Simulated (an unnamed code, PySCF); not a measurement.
# C3H12Si3 at 3 levels of theory: results, times and hardware

C3H12Si3 (SMILES [SiH3][SiH2][SiH2]C1CC1) has 18 atoms, and is taken here as neutral and with spin multiplicity 1.

Neighbour distances include: Si–Si 2.32 Å, Si–C 1.89 Å, C–C 1.49 to 1.50 Å, Si–H 1.47 Å. Single points, run with the unnamed code. Each one ran with 2 threads of an Intel Xeon at 2.7 GHz.

| Method | Basis | Energy (hartree) | Wall time | Notes |
| --- | --- | --- | --- | --- |
| r²SCAN-D4 | def2-SVP (156 functions) | −989.46073 | 3.3 s | no search from other starts |
| HF | STO-3G (54 functions) | −976.02213 | 0.49 s |  |

No cost ratio is given, since the runs differ in settings.

Another geometry was used too. Neighbour distances include: Si–Si 2.35 Å, Si–C 1.87 Å, C–C 1.49 to 1.51 Å, Si–H 1.50 Å. NMR calculation, computed with PySCF 2.14.0 (with in-house routines). Settings: pcSseg-1 (183 functions); density fitting; CAM-B3LYP. Result: mean C shielding 183.3 ppm, mean H shielding 29.11 ppm, HOMO–LUMO gap 10.11 eV.

The r²SCAN-D4/def2-SVP run was launched with `dft run input.yaml --threads 2 --pin off --max-ram 5220MiB --events-out events.jsonl --progress --plain --runs-dir runs`.

Each time is the wall time of a single run on a host shared with other jobs, which makes it rough. The times of the unnamed code are those of a development build of December 2026. Unless noted, its times include a search for a lower state from other starts. Results belong to these settings; their convergence is not shown here.
